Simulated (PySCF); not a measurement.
# The cost of calculations on VH2SO2Cl

VH2SO2Cl (SMILES [OH][V]([OH])(=[S])[Cl]) has 7 atoms, and is taken here as neutral and with spin multiplicity 1. A run at the CCSD(T)/6-31G** level (108 basis functions) needed 77 s in PySCF, on 1 thread of an Intel Xeon 6975P-C (Granite Rapids). Every run below took under five minutes.

Neighbour distances: V–Cl 2.15 Å, V–S 1.99 Å, V–O 1.74 Å, O–H 0.96 Å. Single points, run with PySCF 2.14.0. Each one ran with 1 thread of an Intel Xeon 6975P-C (Granite Rapids).
- HF (def2-SVP, 105 functions; also forces): 11 s; energy −1950.28417 hartree, HOMO–LUMO gap 11.00 eV, dipole 2.62 D
- B3LYP (6-31G*, 102 functions; also forces): 45 s; energy −1954.13024 hartree, HOMO–LUMO gap 4.44 eV, dipole 2.52 D
- PBE0 (def2-SVP, 105 functions; also forces): 31 s; energy −1953.03728 hartree, HOMO–LUMO gap 4.84 eV, dipole 2.35 D
- CCSD(T) (6-31G**, 108 functions; 17 frozen orbitals): 77 s; energy −1951.83271 hartree, correlation energy −1.14410 hartree

On like hardware and at like settings, PBE0/def2-SVP took about 2.9 times as long as HF/def2-SVP. No ratio to HF/def2-SVP is drawn for B3LYP/6-31G* or CCSD(T)/6-31G**, since the runs differ in settings.

The CCSD(T)/6-31G** run was launched with `OMP_NUM_THREADS=1 python calc.py`.

Times are wall-clock times, each measured once on a shared host, where other jobs can slow it. Results belong to these settings; their convergence is not shown here.
